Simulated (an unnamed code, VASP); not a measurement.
# The cost of calculations on NaSrI3

The system is a crystal of composition NaSrI3. A relaxation of cell and atoms at the r²SCAN+rVV10 level (10 atoms, 4×4×4 k mesh) finished in 2.6 min in the unnamed code, on 4 threads of an Arm Neoverse V1.

Starting cell: 10 atoms, space group R-3, edges of 8.625 Å, angles of 56.2°, 41.42 Å³ per atom. Relaxation of cell and atoms, run with the unnamed code. Settings: plane waves to 500 eV with PAW; a 4×4×4 k mesh; no spin polarisation. r²SCAN+rVV10 took 2.6 min on 4 threads of an Arm Neoverse V1. Result: relaxed volume 41.61 Å³/atom, gap 4.62 eV.

The cell is the same as at the start above. Single point with forces and stress, run with VASP 6.6.1. Settings: plane waves to 500 eV with PAW (I, Na_pv, Sr_sv); a 4×4×4 k mesh; no spin polarisation; PBEsol. Result: gap 3.85 eV, pressure 0.1 GPa, largest force 0.014 eV/Å.

The r²SCAN+rVV10 run was launched with `dft run input.yaml --threads 4 --pin off --max-ram 4608MiB --backend cpu --events-out ev --progress --plain --runs-dir out`.

Each time is the wall time of a single run on a shared host, where other jobs can slow it. The unnamed code was a development build of December 2026, and later builds may differ in speed. Gaps are read on the k mesh, which can miss the band edges. Results belong to these settings; their convergence is not shown here.
